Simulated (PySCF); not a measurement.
# What PBE0 and mPW1PW91 cost for C5H2FN2

C5H2FN2 (SMILES N#Cc1cc[n-]c1F) has 10 atoms, and is taken here with a charge of −1 and with spin multiplicity 1. An NMR calculation at the mPW1PW91/pcJ-1 level (236 basis functions) finished in 31 s in PySCF, on 1 thread of an Arm Neoverse V1. Every run below took under a minute.

Neighbour distances: C–F 1.36 Å, C–N 1.16 to 1.36 Å, C–C 1.37 to 1.42 Å, C–H 1.08 Å. NMR calculations, computed with PySCF 2.14.0 (with in-house routines). Settings: density fitting. Each one ran with 1 thread of an Arm Neoverse V1.
- PBE0 (3-21G, 76 functions): 4.9 s; mean C shielding 105.5 ppm, mean H shielding 27.68 ppm, HOMO–LUMO gap 6.42 eV
- mPW1PW91 (pcJ-1, 236 functions; continuum solvent, cyclohexane): 31 s; mean C shielding 65.9 ppm, mean H shielding 25.74 ppm, HOMO–LUMO gap 6.21 eV

No ratio is drawn from the two times, since the runs differ in settings.

Each time is the wall time of a single run on a host shared with other jobs, which makes it rough. The results hold for the settings shown, and need not be converged.
